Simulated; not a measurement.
# CH5BCl2O at 8 levels of theory: results, times and hardware

CH5BCl2O has 10 atoms, and is taken here with a charge of +1 and with spin multiplicity 2. A run at the CCSD(T)/def2-TZVPP level (247 basis functions) finished in 16 s, on one NVIDIA H100 GPU and 2 threads of an AMD EPYC 7R13 (Zen 3). Every run below took under five minutes.

Neighbour distances include: B–Cl 1.84 Å, B–O 1.68 Å, B–C 1.57 Å, O–H 0.97 Å. Single points, run with an electronic-structure code. Settings: unrestricted.

| Method | Basis | Energy (hartree) | Correlation energy (hartree) | Wall time | Hardware | Notes |
| --- | --- | --- | --- | --- | --- | --- |
| PBE-D4 | def2-TZVPP (247 functions) | −1060.86395 | – | 35 s | 2 threads, AMD EPYC 7R13 (Zen 3) |  |
| r²SCAN-D4 | def2-TZVPP (247 functions) | −1061.26938 | – | 80 s | 2 threads, AMD EPYC 7R13 (Zen 3) |  |
| B3LYP-D4 | def2-TZVPP (247 functions) | −1061.44631 | – | 66 s | 2 threads, AMD EPYC 7R13 (Zen 3) |  |
| PBE0-D4 | def2-TZVPP (247 functions) | −1060.93706 | – | 67 s | 2 threads, AMD EPYC 7R13 (Zen 3) |  |
| ωB97M-V | def2-TZVPP (247 functions) | −1061.28202 | – | 1.8 min | 2 threads, AMD EPYC 7R13 (Zen 3) |  |
| B2PLYP | def2-TZVPP (247 functions) | −1061.01645 | – | 86 s | 2 threads, AMD EPYC 7R13 (Zen 3) | 13 frozen orbitals |
| MP2 | def2-QZVPP (461 functions) | −1060.13177 | −0.96265 | 21 s | 1 × NVIDIA H100 + 2 threads, AMD EPYC 7R13 (Zen 3) | 13 frozen orbitals |
| CCSD(T) | def2-TZVPP (247 functions) | −1060.12610 | −0.98867 | 16 s | 1 × NVIDIA H100 + 2 threads, AMD EPYC 7R13 (Zen 3) | 13 frozen orbitals |

No ratio to PBE-D4/def2-TZVPP is drawn for the higher levels, because of different hardware or settings or searches for a lower state.

The CCSD(T)/def2-TZVPP run was launched with `dft run in.yaml --threads 2 --pin off --events-out ev --progress --plain --max-ram 22528MiB --backend cuda --devices 0, --max-vram 18GiB`.

Each time is the wall time of a single run on a host shared with other jobs, which makes it rough. Other jobs may have used the GPU too. The program was a development build of December 2026, and later builds may differ in speed. Unless noted, its times include a search for a lower state from other starts. Results belong to these settings; their convergence is not shown here.
